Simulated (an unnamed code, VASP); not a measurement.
# MgBi2Se4 at 2 levels of theory: results, times and hardware

The system is a crystal of composition MgBi2Se4. A relaxation of cell and atoms at the r²SCAN+rVV10 level (7 atoms, 6×6×6 k mesh) finished in 2.6 min in the unnamed code, on 4 threads of an Arm Neoverse V1.

Starting cell: 7 atoms, space group R-3m, edges of 11.972 Å, angles of 22.6°, 31.83 Å³ per atom. Relaxation of cell and atoms, run with the unnamed code. Further output: fields on a grid. Settings: plane waves to 500 eV with PAW; a 6×6×6 k mesh; no spin polarisation. r²SCAN+rVV10 took 2.6 min on 4 threads of an Arm Neoverse V1. Result: relaxed volume 32.21 Å³/atom, gap 1.02 eV.

The cell is the same as at the start above. Single point with forces, stress and fields on a grid, run with VASP 6.6.1. Settings: plane waves to 600 eV with PAW (Bi_d, Mg, Se); a 6×6×6 k mesh; no spin polarisation. PBEsol result: gap 0.81 eV, pressure 0.0 GPa, largest force 0.015 eV/Å.

The r²SCAN+rVV10 run was launched with `dft run input.yaml --threads 4 --pin off --max-ram 4608MiB --backend cpu --events-out ev --progress --plain --runs-dir out`.

Times are wall-clock times, each measured once on a shared host, where other jobs can slow it. The times of the unnamed code are those of a development build of December 2026. Gaps are read on the k mesh, which can miss the band edges. Results belong to these settings; their convergence is not shown here.
